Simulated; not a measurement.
# What r²SCAN and PBE0 cost for C16H11NS

C16H11NS (SMILES C=C1C=CN1c1ccc2sc3ccccc3c2c1) has 29 atoms, and is taken here as neutral and with spin multiplicity 1. A run at the PBE0-D4/def2-TZVP level (630 basis functions) needed 25 s, on 8 threads of an Arm Neoverse V2.

Neighbour distances: C–S 1.75 Å, C–N 1.37 to 1.43 Å, C–C 1.32 to 1.48 Å, C–H 1.07 to 1.08 Å. Single points, run with an electronic-structure code. Each one ran with 8 threads of an Arm Neoverse V2.

| Method | Basis | Energy (hartree) | HOMO–LUMO gap (eV) | Wall time | Notes |
| --- | --- | --- | --- | --- | --- |
| r²SCAN-D4 | def2-SVP (311 functions) | −1068.19405 | 2.73 | 6.3 s | no search from other starts |
| HF | STO-3G (105 functions) | −1051.69767 | – | 0.96 s |  |

No cost ratio is given, since the runs differ in settings.

Another geometry was used too. Neighbour distances: C–S 1.75 to 1.76 Å, C–N 1.40 to 1.46 Å, C–C 1.33 to 1.48 Å, C–H 1.09 Å. Single point, run with an electronic-structure code. Settings: def2-TZVP (630 functions). PBE0-D4 took 25 s on 8 threads of an Arm Neoverse V2. Result: energy −1068.55662 hartree.

The PBE0-D4/def2-TZVP run was launched with `dft run input.yaml --threads 8 --pin off --max-ram 13920MiB --events-out events.jsonl --progress --plain --runs-dir runs`.

Each time is the wall time of a single run on a shared host, where other jobs can slow it. The program was a development build of December 2026, and later builds may differ in speed. Unless noted, its times include a search for a lower state from other starts. Results belong to these settings; their convergence is not shown here.
